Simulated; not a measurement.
# V3O3 at 6 levels of theory: results, times and hardware

V3O3 has 6 atoms, and is taken here with a charge of +1 and with spin multiplicity 1. A run at the MP2/def2-TZVP level (228 basis functions) finished in 78 s, on 4 threads of an Intel Xeon at 2.7 GHz, building on an earlier run. Every run below took under five minutes.

Neighbour distances: V–V 2.22 to 2.75 Å, V–O 1.72 to 1.86 Å. Single points, run with an electronic-structure code. Settings: def2-TZVP (228 functions); no search from other starts; started from an earlier run. Each run used 4 threads of an Intel Xeon at 2.7 GHz.
- PBE-D4 (also forces): 6.0 s; energy −3056.84045 hartree, HOMO–LUMO gap 0.29 eV
- r²SCAN-D4: 7.0 s; energy −3057.49152 hartree, HOMO–LUMO gap 0.58 eV
- B3LYP-D4: 12 s; energy −3057.66725 hartree, HOMO–LUMO gap 1.99 eV
- PBE0-D4: 16 s; energy −3056.72512 hartree, HOMO–LUMO gap 2.48 eV
- ωB97M-V: 61 s; energy −3057.31630 hartree, HOMO–LUMO gap 6.88 eV
- MP2 (18 frozen orbitals): 78 s; energy −3054.92214 hartree, correlation energy −1.98525 hartree

No ratio to PBE-D4 is drawn for the higher levels, since the runs differ in settings.

The MP2 run was launched with `dft run in.yaml --threads 4 --pin off --events-out ev --progress --plain --max-ram 4787MiB`.

Each time is the wall time of a single run on a host shared with other jobs, which makes it rough. The times of the program are those of a development build of December 2026. Results belong to these settings; their convergence is not shown here.
